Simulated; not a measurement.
# C5H4BF3S: results and run times by method

C5H4BF3S (SMILES Bc1ccsc1C(F)(F)F) has 14 atoms, and is taken here as neutral and with spin multiplicity 1. A run at the CCSD(T)/def2-SVP level (164 basis functions) finished in 3.7 min, on 2 threads of an Arm Neoverse V1. Every run below took under five minutes.

Neighbour distances include: C–S 1.72 to 1.73 Å, C–F 1.34 to 1.35 Å, C–C 1.37 to 1.51 Å, B–C 1.54 Å. Single points, run with an electronic-structure code. Each run used 2 threads of an Arm Neoverse V1.
- MP2 (def2-TZVPP, 377 functions; 14 frozen orbitals): 42 s; energy −914.19956 hartree, correlation energy −1.79779 hartree
- CCSD(T) (def2-SVP, 164 functions; 14 frozen orbitals): 3.7 min; energy −913.15479 hartree, correlation energy −1.50584 hartree

No cost ratio is given, since the runs differ in settings.

Another geometry was used too. Neighbour distances include: C–S 1.72 Å, C–F 1.34 to 1.35 Å, C–C 1.35 to 1.49 Å, B–C 1.54 Å. Single point, run with an electronic-structure code. Settings: def2-SVP (164 functions); no search from other starts. r²SCAN-D4 took 6.3 s on 2 threads of an Arm Neoverse V1. Result: energy −914.70248 hartree, HOMO–LUMO gap 3.81 eV.

The CCSD(T)/def2-SVP run was launched with `dft run input.yaml --threads 2 --pin off --max-ram 5220MiB --events-out events.jsonl --progress --plain --runs-dir runs`.

Each time is the wall time of a single run on a shared host, where other jobs can slow it. The program was a development build of December 2026, and later builds may differ in speed. Unless noted, its times include a search for a lower state from other starts. The results hold for the settings shown, and need not be converged.
